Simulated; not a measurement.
How long does CCSD(T) take for C4H2?

C4H2 (SMILES [C-]#C[C]=C) has 6 atoms, and is taken here with a charge of −1 and with spin multiplicity 2. A run at the CCSD(T)/def2-SVPD level (96 basis functions) took 16 s, on 2 threads of an Arm Neoverse V2. Every run below took under a minute.

Neighbour distances: C–C 1.28 to 1.33 Å, C–H 1.10 Å. Single points, computed with an electronic-structure code. Settings: unrestricted. Hardware for each run: 2 threads of an Arm Neoverse V2.

Method   Basis                        Energy (hartree)  Correlation energy (hartree)  Wall time  Notes
PBE0     def2-TZVPD (166 functions)   −153.34232        –                             4.5 s      also forces
MP2      def2-TZVPPD (182 functions)  −153.10548        −0.56078                      5.7 s      4 frozen orbitals
CCSD(T)  def2-SVPD (96 functions)     −152.93067        −0.55580                      16 s       4 frozen orbitals

No ratio to PBE0/def2-TZVPD is drawn for MP2/def2-TZVPPD or CCSD(T)/def2-SVPD, since the runs differ in settings. ⟨S²⟩ of the unrestricted determinant reaches 1.29, against 0.75 for a pure spin state. The T1 diagnostic reaches 0.052, so coupled cluster is less dependable here than usual.

Another geometry was used too. Neighbour distances: C–C 1.28 to 1.31 Å, C–H 1.10 Å. Single point, run with an electronic-structure code. Settings: def2-SVPD (96 functions); unrestricted; no search from other starts. r²SCAN-D4 took 2.4 s on 2 threads of an Arm Neoverse V2. Result: energy −153.27744 hartree.

The CCSD(T)/def2-SVPD run was launched with:
    dft run input.yaml --threads 2 --pin off --max-ram 4350MiB --events-out events.jsonl --progress --plain --runs-dir runs

Times are wall-clock times, each measured once on a shared host, where other jobs can slow it. The program was a development build of December 2026, and later builds may differ in speed. Unless noted, its times include a search for a lower state from other starts. Results belong to these settings; their convergence is not shown here.
